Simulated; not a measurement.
# Timings for CuSnSi2H2: MP2 and CCSD(T)

CuSnSi2H2 has 6 atoms, and is taken here as neutral and with spin multiplicity 2. A run at the CCSD(T)/def2-SVP level (103 basis functions) needed 50 s, on 2 threads of an Intel Xeon 6975P-C (Granite Rapids). Every run below took under a minute.

Neighbour distances include: Sn–Si 2.56 to 2.64 Å, Cu–Si 2.24 to 2.40 Å, Si–Si 2.27 Å, Cu–H 1.53 Å. Single points, computed with an electronic-structure code. Settings: unrestricted; core potential. Each one ran with 2 threads of an Intel Xeon 6975P-C (Granite Rapids).

| Method | Basis | Energy (hartree) | Correlation energy (hartree) | Wall time | Notes |
| --- | --- | --- | --- | --- | --- |
| MP2 | def2-TZVPP (226 functions) | −2432.57465 | −1.33262 | 54 s | 19 frozen orbitals |
| CCSD(T) | def2-SVP (103 functions) | −2431.51814 | −0.72155 | 50 s | 19 frozen orbitals |

No cost ratio is given, since the runs differ in settings. The T1 diagnostic reaches 0.074, so coupled cluster is less dependable here than usual.

The CCSD(T)/def2-SVP run was launched with `dft run input.yaml --threads 2 --pin off --max-ram 4350MiB --events-out events.jsonl --progress --plain --runs-dir runs`.

Each time is the wall time of a single run on a host shared with other jobs, which makes it rough. The times of the program are those of a development build of December 2026. Unless noted, its times include a search for a lower state from other starts. The results hold for the settings shown, and need not be converged.
